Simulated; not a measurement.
# How long does CCSD(T) take for C2H2BS?

C2H2BS has 6 atoms, and is taken here as neutral and with spin multiplicity 2. A run at the CCSD(T)/def2-TZVPP level (163 basis functions) needed 2.1 min, on 2 threads of an Arm Neoverse V1.

Neighbour distances: C–S 1.63 Å, B–C 1.36 to 1.48 Å, C–H 1.07 to 1.09 Å. Single points, run with an electronic-structure code. Settings: def2-TZVPP (163 functions); unrestricted. Hardware for each run: 2 threads of an Arm Neoverse V1.
- PBE-D4: 9.0 s; energy −500.05923 hartree
- r²SCAN-D4: 14 s; energy −500.27453 hartree
- B3LYP-D4: 9.0 s; energy −500.39382 hartree
- PBE0-D4: 13 s; energy −500.08926 hartree
- ωB97M-V: 40 s; energy −500.28945 hartree
- CCSD(T) (8 frozen orbitals): 2.1 min; energy −499.63530 hartree, correlation energy −0.59863 hartree

No ratio to PBE-D4 is drawn for the higher levels, because of different settings or searches for a lower state. ⟨S²⟩ of the unrestricted determinant reaches 1.43, against 0.75 for a pure spin state. The T1 diagnostic reaches 0.063, so coupled cluster is less dependable here than usual.

The CCSD(T) run was launched with `dft run in.yaml --threads 2 --pin off --events-out ev --progress --plain --max-ram 4352MiB`.

Times are wall-clock times, each measured once on a shared host, where other jobs can slow it. The times of the program are those of a development build of December 2026. Unless noted, its times include a search for a lower state from other starts. Results belong to these settings; their convergence is not shown here.
